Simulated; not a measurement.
# The cost of calculations on C2H5BOS

C2H5BOS (SMILES OC1BCS1) has 10 atoms, and is taken here as neutral and with spin multiplicity 1. A geometry optimisation at the BHLYP/def2-SVP level (99 basis functions) needed 31 s, on 2 threads of an AMD EPYC 9R14 (Zen 4). Every run below took under a minute.

Neighbour distances at the start include: C–S 1.79 to 1.82 Å, C–O 1.35 Å, B–C 1.59 to 1.60 Å, O–H 1.05 Å. Geometry optimisations, computed with an electronic-structure code. Settings: def2-SVP (99 functions).
- PBE-D4: 32 s on 4 threads of an Arm Neoverse N1; energy −576.81776 hartree, dipole 2.91 D
- BHLYP: 31 s on 2 threads of an AMD EPYC 9R14 (Zen 4); energy −577.09127 hartree, dipole 2.64 D

No ratio is drawn from the two times, since the runs differ in hardware and settings.

The BHLYP run was launched with `dft run input.yaml --threads 2 --pin off --max-ram 3072MiB --backend cpu --events-out ev --progress --plain --runs-dir out`.

Times are wall-clock times, each measured once on a shared host, where other jobs can slow it. The times of the program are those of a development build of December 2026. Unless noted, its times include a search for a lower state from other starts. Results belong to these settings; their convergence is not shown here.
